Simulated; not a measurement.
# What PBE and CCSD(T) cost for C3H9Bi

C3H9Bi has 13 atoms, and is taken here as neutral and with spin multiplicity 1. A run at the CCSD(T)/def2-TZVP level (197 basis functions) finished in 83 s, on 4 threads of an Arm Neoverse V2, building on an earlier run. Every run below took under five minutes.

Neighbour distances: C–Bi 2.31 Å, C–C 1.52 Å, Bi–H 1.80 Å, C–H 1.10 to 1.11 Å. Single points, run with an electronic-structure code. Settings: def2-TZVP (197 functions); no search from other starts; core potential.

| Method | Energy (hartree) | Correlation energy (hartree) | HOMO–LUMO gap (eV) | Wall time | Hardware | Notes |
| --- | --- | --- | --- | --- | --- | --- |
| PBE-D4 | −334.24746 | – | 4.71 | 1.6 s | 4 threads, Arm Neoverse V2 | started from an earlier run |
| revPBE-D4 | −334.45847 | – | 4.76 | 1.6 s | 4 threads, Arm Neoverse V2 | started from an earlier run |
| B97M-V | −334.38604 | – | 4.91 | 8.5 s | 4 threads, Arm Neoverse V2 | started from an earlier run |
| r²SCAN-D4 | −334.41045 | – | 5.17 | 3.0 s | 4 threads, Arm Neoverse V2 | started from an earlier run |
| HF | −332.40306 | – | – | 0.60 s | 4 threads, Arm Neoverse V2 | density fitting |
| HSE06-D4 | −334.23464 | – | 5.68 | 2.3 s | 4 threads, Arm Neoverse V2 | started from an earlier run |
| PBE0-D4 | −334.24420 | – | 6.42 | 1.9 s | 4 threads, Arm Neoverse V2 | started from an earlier run |
| r²SCAN0-D4 | −334.34256 | – | 6.72 | 3.7 s | 4 threads, Arm Neoverse V2 | started from an earlier run |
| B2PLYP | −334.02644 | – | – | 3.8 s | 4 threads, Arm Neoverse V2 | 7 frozen orbitals; started from an earlier run |
| MP2 | −333.36649 | −0.96337 | – | 4.1 s | 2 threads, Arm Neoverse V1 | 7 frozen orbitals; started from an earlier run |
| RPA@PBE | −333.81821 | −1.46409 | – | 4.5 s | 4 threads, Arm Neoverse V2 | 7 frozen orbitals; started from an earlier run |
| CCSD(T) | −333.41901 | −1.01589 | – | 83 s | 4 threads, Arm Neoverse V2 | 7 frozen orbitals; started from an earlier run |

No ratio to PBE-D4 is drawn for the higher levels, because of different hardware or a start from an earlier run. MP2 gives 95 % of the correlation energy of CCSD(T).

The CCSD(T) run was launched with `dft run in.yaml --threads 4 --pin off --events-out ev --progress --plain --max-ram 3916MiB`.

Times are wall-clock times, each measured once on a shared host, where other jobs can slow it. The times of the program are those of a development build of December 2026. Results belong to these settings; their convergence is not shown here.
